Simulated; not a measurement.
How long does r²SCAN take for CH2KLiSSe?

CH2KLiSSe has 7 atoms, and is taken here as neutral and with spin multiplicity 1. A run at the r²SCAN-D4/def2-SVP level (107 basis functions) needed 3.6 s, on 2 threads of an Arm Neoverse V1. Every run below took under ten seconds.

Neighbour distances include: K–Se 3.08 Å, C–Se 1.97 Å, Li–Se 2.50 Å, K–S 3.02 Å. Single points, run with an electronic-structure code. Each one ran with 2 threads of an Arm Neoverse V1.

Method     Basis                     Energy (hartree)  Wall time  Notes
r²SCAN-D4  def2-SVP (107 functions)  −3445.99639       3.6 s      no search from other starts
HF         STO-3G (52 functions)     −3405.89365       0.34 s

No ratio is drawn from the two times, since the runs differ in settings.

The r²SCAN-D4/def2-SVP run was launched with:
    dft run input.yaml --threads 2 --pin off --max-ram 4350MiB --events-out events.jsonl --progress --plain --runs-dir runs

Each time is the wall time of a single run on a shared host, where other jobs can slow it. The times of the program are those of a development build of December 2026. Unless noted, its times include a search for a lower state from other starts. Results belong to these settings; their convergence is not shown here.
